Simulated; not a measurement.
Timings for LaHf15Si16O63: PBE, HSE06 and more

The system is a supercell of composition LaHf15Si16O63. A run at the HSE06 level (95 atoms, 1×1×1 k mesh) finished in 51 s, on one NVIDIA H100 GPU and 4 threads of an AMD EPYC 7R13 (Zen 3), building on an earlier run. Every run below took under a minute.

Cell: 95 atoms, edges of 11.159 Å, angles of 106.9°, 106.9° and 114.8°, 11.19 Å³ per atom. Single points with forces, run with an electronic-structure code. Settings: a 1×1×1 k mesh; spin-polarised; total moment held. Each one ran with one NVIDIA H100 GPU and 4 threads of an AMD EPYC 7R13 (Zen 3).

Method  Basis                         Gap (eV)  Largest force (eV/Å)  Net moment (μB)  Wall time  Notes
PBE     PAW (an earlier set), 420 eV  1.51      0.027                 1.00             2.9 s      started from an earlier run
r²SCAN  PAW (an earlier set), 500 eV  2.14      0.456                 1.00             5.5 s
HSE06   PAW (an earlier set), 420 eV  2.78      0.622                 1.00             51 s       started from an earlier run; also populations, field gradients and analysis of states

No ratio to PBE is drawn for r²SCAN or HSE06, since the runs differ in settings. From PBE to HSE06 the gap goes from 1.51 to 2.78 eV.

Each time is the wall time of a single run on a shared host, where other jobs can slow it. Other jobs may have used the GPU too. The program was a development build of December 2026, and later builds may differ in speed. With spin, its times can include a search for a lower state. Gaps lie between the cell's highest filled and lowest empty level on the k mesh. The 1×1×1 mesh is coarse, and a denser one would cost more. Results belong to these settings; their convergence is not shown here.
